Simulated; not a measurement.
# Timings for AlSiH3OClF: HF and r²SCAN

AlSiH3OClF (SMILES F[SiH](Cl)[O][AlH2]) has 8 atoms, and is taken here as neutral and with spin multiplicity 1. A run at the r²SCAN-D4/def2-SVP level (97 basis functions) needed 6.0 s, on 1 thread of an AMD EPYC (Zen 3). Every run below took under ten seconds.

Neighbour distances include: Si–Cl 1.98 Å, Si–F 1.60 Å, Si–O 1.63 Å, Al–O 1.68 Å. Single points, run with an electronic-structure code. Each one ran with 1 thread of an AMD EPYC (Zen 3).

| Method | Basis | Energy (hartree) | HOMO–LUMO gap (eV) | Wall time | Notes |
| --- | --- | --- | --- | --- | --- |
| r²SCAN-D4 | def2-SVP (97 functions) | −1168.58223 | 5.90 | 6.0 s | no search from other starts |
| HF | STO-3G (40 functions) | −1152.96489 | – | 0.80 s |  |

No ratio is drawn from the two times, since the runs differ in settings.

The r²SCAN-D4/def2-SVP run was launched with `dft run input.yaml --threads 1 --pin off --max-ram 2610MiB --events-out events.jsonl --progress --plain --runs-dir runs`.

Each time is the wall time of a single run on a shared host, where other jobs can slow it. The times of the program are those of a development build of December 2026. Unless noted, its times include a search for a lower state from other starts. The results hold for the settings shown, and need not be converged.
